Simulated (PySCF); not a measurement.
# Timings for BiH8O4: BP86 and r²SCAN

BiH8O4 has 13 atoms, and is taken here with a charge of +3 and with spin multiplicity 1. A run at the r²SCAN level (122 basis functions) finished in 18 s in PySCF, on 2 threads of an Intel Xeon Platinum 8259CL (Cascade Lake), building on an earlier run.

Neighbour distances: Bi–O 2.34 Å, O–H 0.98 Å. Single points with forces, computed with PySCF 2.14.0. Settings: Bi def2-SVP with ECP60, O def2-SVP, H def2-SVP (122 functions); density fitting; started from an earlier run. Hardware for each run: 2 threads of an Intel Xeon Platinum 8259CL (Cascade Lake).
- BP86: 12 s; energy −519.07426 hartree, HOMO–LUMO gap 4.73 eV
- r²SCAN: 18 s; energy −518.85324 hartree, HOMO–LUMO gap 5.34 eV

No cost ratio is given, because of a start from an earlier run.

The r²SCAN run was launched with `OMP_NUM_THREADS=2 python run.py`.

Each time is the wall time of a single run on a shared host, where other jobs can slow it. Results belong to these settings; their convergence is not shown here.
